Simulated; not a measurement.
# Timings for SiPNH2O: HF and r²SCAN

SiPNH2O (SMILES N1=[PH]2O[SiH]12) has 6 atoms, and is taken here as neutral and with spin multiplicity 1. A run at the r²SCAN-D4/def2-SVP level (74 basis functions) needed 4.2 s, on 1 thread of an AMD EPYC (Zen 3).

Neighbour distances include: Si–P 2.41 Å, P–O 1.72 Å, P–N 1.79 Å, Si–O 1.66 Å. Single points, run with an electronic-structure code. Each one ran with 1 thread of an AMD EPYC (Zen 3).
- r²SCAN-D4 (def2-SVP, 74 functions; no search from other starts): 4.2 s; energy −761.56873 hartree
- HF (STO-3G, 30 functions): 0.54 s; energy −751.16538 hartree

No ratio is drawn from the two times, since the runs differ in settings.

The r²SCAN-D4/def2-SVP run was launched with `dft run input.yaml --threads 1 --pin off --max-ram 2610MiB --events-out events.jsonl --progress --plain --runs-dir runs`.

Each time is the wall time of a single run on a host shared with other jobs, which makes it rough. The times of the program are those of a development build of December 2026. Unless noted, its times include a search for a lower state from other starts. The results hold for the settings shown, and need not be converged.
